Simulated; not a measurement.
# How long does r²SCAN take for CH2FOS?

CH2FOS (SMILES [CH2]S(=O)F) has 6 atoms, and is taken here as neutral and with spin multiplicity 2. A run at the r²SCAN-D4/def2-SVP level (70 basis functions) took 3.6 s, on 1 thread of an Arm Neoverse V1. Every run below took under ten seconds.

Neighbour distances: S–F 1.72 Å, S–O 1.44 Å, C–S 1.74 Å, C–H 1.07 Å. Single points, run with an electronic-structure code. Settings: unrestricted. Hardware for each run: 1 thread of an Arm Neoverse V1.

| Method | Basis | Energy (hartree) | Wall time | Notes |
| --- | --- | --- | --- | --- |
| r²SCAN-D4 | def2-SVP (70 functions) | −612.02325 | 3.6 s | no search from other starts |
| HF | STO-3G (26 functions) | −603.34975 | 0.22 s |  |

No ratio is drawn from the two times, since the runs differ in settings. ⟨S²⟩ of the unrestricted determinant reaches 1.13, against 0.75 for a pure spin state.

The r²SCAN-D4/def2-SVP run was launched with `dft run input.yaml --threads 1 --pin off --max-ram 2610MiB --events-out events.jsonl --progress --plain --runs-dir runs`.

Times are wall-clock times, each measured once on a shared host, where other jobs can slow it. The times of the program are those of a development build of December 2026. Unless noted, its times include a search for a lower state from other starts. The results hold for the settings shown, and need not be converged.
